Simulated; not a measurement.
# Timings for CHF2OS: HF and r²SCAN

CHF2OS (SMILES O=C[S+](F)F) has 6 atoms, and is taken here with a charge of +1 and with spin multiplicity 1. A run at the r²SCAN-D4/def2-SVP level (79 basis functions) finished in 2.0 s, on 1 thread of an AMD EPYC 7R43 (Zen 3). Every run below took under ten seconds.

Neighbour distances: S–F 1.58 Å, C–S 1.96 Å, C–O 1.17 Å, C–H 1.10 Å. Single points, computed with an electronic-structure code. Each run used 1 thread of an AMD EPYC 7R43 (Zen 3).

| Method | Basis | Energy (hartree) | Wall time | Notes |
| --- | --- | --- | --- | --- |
| r²SCAN-D4 | def2-SVP (79 functions) | −710.84953 | 2.0 s | no search from other starts |
| HF | STO-3G (30 functions) | −700.72424 | 0.22 s |  |

No ratio is drawn from the two times, since the runs differ in settings.

The r²SCAN-D4/def2-SVP run was launched with `dft run input.yaml --threads 1 --pin off --max-ram 2610MiB --events-out events.jsonl --progress --plain --runs-dir runs`.

Times are wall-clock times, each measured once on a shared host, where other jobs can slow it. The program was a development build of December 2026, and later builds may differ in speed. Unless noted, its times include a search for a lower state from other starts. The results hold for the settings shown, and need not be converged.
